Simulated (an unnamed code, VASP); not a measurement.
# CrTe2: results and run times by method

The system is a slab of composition CrTe2. A run at the HSE06 level (3 atoms, 6×6×1 k mesh) finished in 1.7 min in the unnamed code, on 4 threads of an Arm Neoverse V2.

Cell: 3 atoms, edges of 3.495, 3.495 and 30.543 Å, angles of 90°, 90° and 120°. Single points with forces and stress, computed with the unnamed code. Settings: no spin polarisation.

| Method | Basis | k mesh | Gap (eV) | Largest force (eV/Å) | Wall time | Hardware | Notes |
| --- | --- | --- | --- | --- | --- | --- | --- |
| PBE | PAW, 420 eV | 12×12×1 | none | 0.203 | 3.5 s | 4 threads, Arm Neoverse V2 | also bands on a path |
| r²SCAN | PAW, 500 eV | 12×12×1 | none | 0.000 | 9.0 s | 4 threads, Arm Neoverse V2 | also bands on a path |
| HSE06 | PAW, 420 eV | 6×6×1 | none | 0.146 | 1.7 min | 4 threads, Arm Neoverse V2 | also bands on a path and fields on a grid |
| HSE06 | PAW, 420 eV | 6×6×1 | none | 0.146 | 45 s | 1 × NVIDIA H100 + 2 threads, AMD EPYC 7R13 (Zen 3) | also bands on a path and fields on a grid |
| PBE0 | PAW, 420 eV | 6×6×1 | none | 0.159 | 2.6 min | 4 threads, Arm Neoverse V1 |  |

No ratio to PBE is drawn for the higher levels, since the runs differ in hardware or settings.

The starting cell is the same as above. Relaxation of the atoms and part of the cell, run with the unnamed code. Settings: plane waves to 420 eV with PAW; a 6×6×1 k mesh; no spin polarisation. HSE06 took 5.4 min on 4 threads of an Arm Neoverse V1. Result: no gap.

Another structure of this composition: 3 atoms, edges of 3.486, 3.486 and 31.045 Å, angles of 90°, 90° and 120°. Single points with forces and stress, run with VASP 6.6.1. Settings: no spin polarisation. Hardware for each run: 1 MPI rank on an Intel Xeon.

| Method | Basis | k mesh | Gap (eV) | Largest force (eV/Å) |
| --- | --- | --- | --- | --- |
| PBE | PAW (Cr_pv, Te), 400 eV | 12×12×1 | 0.51 | 0.262 |
| r²SCAN | PAW (Cr_pv, Te), 440 eV | 12×12×1 | 0.54 | 0.007 |
| PBE0 | PAW (Cr_pv, Te), 400 eV | 6×6×1 | 1.60 | 0.391 |

Another structure of this composition, at the start: 3 atoms, edges of 3.491, 3.491 and 30.543 Å, angles of 90°, 90° and 120°. Relaxations of the atoms and part of the cell, run with the unnamed code. Settings: a 12×12×1 k mesh; no spin polarisation. Each run used one NVIDIA H100 GPU and 2 threads of an AMD EPYC 7R13 (Zen 3).

| Method | Basis | Gap (eV) | Wall time |
| --- | --- | --- | --- |
| LDA | PAW, 420 eV | none | 28 s |
| r²SCAN | PAW, 500 eV | none | 12 s |

No cost ratio is given, since the runs differ in settings.

The HSE06 (single point, CPU) run was launched with `dft run input.yaml --threads 4 --pin off --max-ram 5529MiB --backend cpu --events-out ev --progress --plain --runs-dir out`.

Times are wall-clock times, each measured once on a host shared with other jobs, which makes it rough. Other jobs may have used the GPU too. The unnamed code was a development build of December 2026, and later builds may differ in speed. Gaps lie between the cell's highest filled and lowest empty level on the k mesh. Results belong to these settings; their convergence is not shown here.
